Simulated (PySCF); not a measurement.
# Timings for CNTl: TPSSh, B3LYP and more

CNTl has 3 atoms, and is taken here with a charge of +2 and with spin multiplicity 1. A run at the B3LYP level (54 basis functions) finished in 0.90 s in PySCF, on 2 threads of an Arm Neoverse V1, building on an earlier run.

Neighbour distances: Tl–C 2.26 Å, C–N 1.18 Å. Single points with forces, computed with PySCF 2.14.0. Settings: Tl def2-SVP with ECP60, C def2-SVP, N def2-SVP (54 functions); density fitting; started from an earlier run. Each run used 2 threads of an Arm Neoverse V1.
- B3LYP: 0.90 s; energy −264.34411 hartree, HOMO–LUMO gap 2.16 eV
- TPSSh: 1.3 s; energy −264.24644 hartree, HOMO–LUMO gap 1.58 eV
- ωB97X: 1.2 s; energy −264.27557 hartree, HOMO–LUMO gap 6.82 eV

No ratio to B3LYP is drawn for TPSSh or ωB97X, because of a start from an earlier run.

The B3LYP run was launched with `OMP_NUM_THREADS=2 python run.py`.

Times are wall-clock times, each measured once on a shared host, where other jobs can slow it. The results hold for the settings shown, and need not be converged.
